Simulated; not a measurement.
# The cost of calculations on LiAgCl2

The system is a crystal of composition LiAgCl2. A run at the HSE06 level (4 atoms, 4×4×4 k mesh) finished in 57 s, on 4 threads of an Intel Xeon Platinum 8259CL (Cascade Lake). Every run below took under a minute.

Cell: 4 atoms, space group P4/mmm, edges of 4.031, 4.031 and 5.189 Å, angles of 90°, 21.08 Å³ per atom. Single points with forces, stress and bands on a path, computed with an electronic-structure code. Settings: no spin polarisation. Each run used 4 threads of an Intel Xeon Platinum 8259CL (Cascade Lake).

| Method | Basis | k mesh | Gap (eV) | Pressure (GPa) | Wall time |
| --- | --- | --- | --- | --- | --- |
| PBE | PAW, 420 eV | 6×6×6 | 1.13 | −0.4 | 1.8 s |
| r²SCAN | PAW, 500 eV | 6×6×6 | 1.72 | −1.4 | 4.0 s |
| HSE06 | PAW, 420 eV | 4×4×4 | 2.61 | −0.7 | 57 s |

No ratio to PBE is drawn for r²SCAN or HSE06, since the runs differ in settings.

The HSE06 run was launched with `dft run input.yaml --threads 4 --pin off --max-ram 3686MiB --backend cpu --events-out ev --progress --plain --runs-dir out`.

Times are wall-clock times, each measured once on a shared host, where other jobs can slow it. The program was a development build of December 2026, and later builds may differ in speed. Gaps are read on the k mesh, which can miss the band edges. Results belong to these settings; their convergence is not shown here.
